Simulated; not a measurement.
# The cost of calculations on C32H18F6N6

C32H18F6N6 has 62 atoms, and is taken here with a charge of −1 and with spin multiplicity 2. A run at the PBE0-D4/def2-SVP level (706 basis functions) took 24 s, on one NVIDIA H100 GPU and 2 threads of an AMD EPYC 7R13 (Zen 3).

Neighbour distances: C–F 1.34 to 1.35 Å, C–N 1.33 to 1.35 Å, C–C 1.39 to 1.51 Å, C–H 1.09 to 1.10 Å. Single points, computed with an electronic-structure code. Settings: def2-SVP (706 functions); unrestricted; no search from other starts; density fitting. Hardware for each run: one NVIDIA H100 GPU and 2 threads of an AMD EPYC 7R13 (Zen 3).
- PBE-D4 (started from an earlier run): 14 s; energy −2154.02604 hartree
- PBE0-D4: 24 s; energy −2154.08951 hartree

No cost ratio is given, since the runs differ in settings.

The PBE0-D4 run was launched with `dft run in.yaml --threads 2 --pin off --events-out ev --progress --plain --max-ram 32768MiB --backend cuda --devices 0, --max-vram 18GiB`.

Each time is the wall time of a single run on a shared host, where other jobs can slow it. Other jobs may have used the GPU too. The program was a development build of December 2026, and later builds may differ in speed. The results hold for the settings shown, and need not be converged.
